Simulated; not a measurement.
# Timings for C5H7F3O: r²SCAN, CCSD(T) and more

C5H7F3O (SMILES CC(=O)C(C)C(F)(F)F) has 16 atoms, and is taken here as neutral and with spin multiplicity 1. A run at the CCSD(T)/def2-SVP level (161 basis functions) took 3.0 min, on 2 threads of an Arm Neoverse V1. Every run below took under five minutes.

Neighbour distances: C–F 1.34 to 1.35 Å, C–O 1.21 Å, C–C 1.51 to 1.55 Å, C–H 1.10 to 1.11 Å. Single points, run with an electronic-structure code. Each one ran with 2 threads of an Arm Neoverse V1.
- MP2 (def2-TZVPP, 377 functions; 9 frozen orbitals): 28 s; energy −568.65394 hartree, correlation energy −1.80265 hartree
- CCSD(T) (def2-SVP, 161 functions; 9 frozen orbitals): 3.0 min; energy −567.68402 hartree, correlation energy −1.51020 hartree

No ratio is drawn from the two times, since the runs differ in settings.

Another geometry was used too. Neighbour distances: C–F 1.34 Å, C–O 1.20 Å, C–C 1.50 to 1.54 Å, C–H 1.09 Å. Single point, computed with an electronic-structure code. Settings: def2-SVP (161 functions); no search from other starts. r²SCAN-D4 took 4.8 s on 2 threads of an Arm Neoverse V1. Result: energy −568.81289 hartree, HOMO–LUMO gap 4.61 eV.

The CCSD(T)/def2-SVP run was launched with `dft run input.yaml --threads 2 --pin off --max-ram 5220MiB --events-out events.jsonl --progress --plain --runs-dir runs`.

Times are wall-clock times, each measured once on a shared host, where other jobs can slow it. The times of the program are those of a development build of December 2026. Unless noted, its times include a search for a lower state from other starts. Results belong to these settings; their convergence is not shown here.
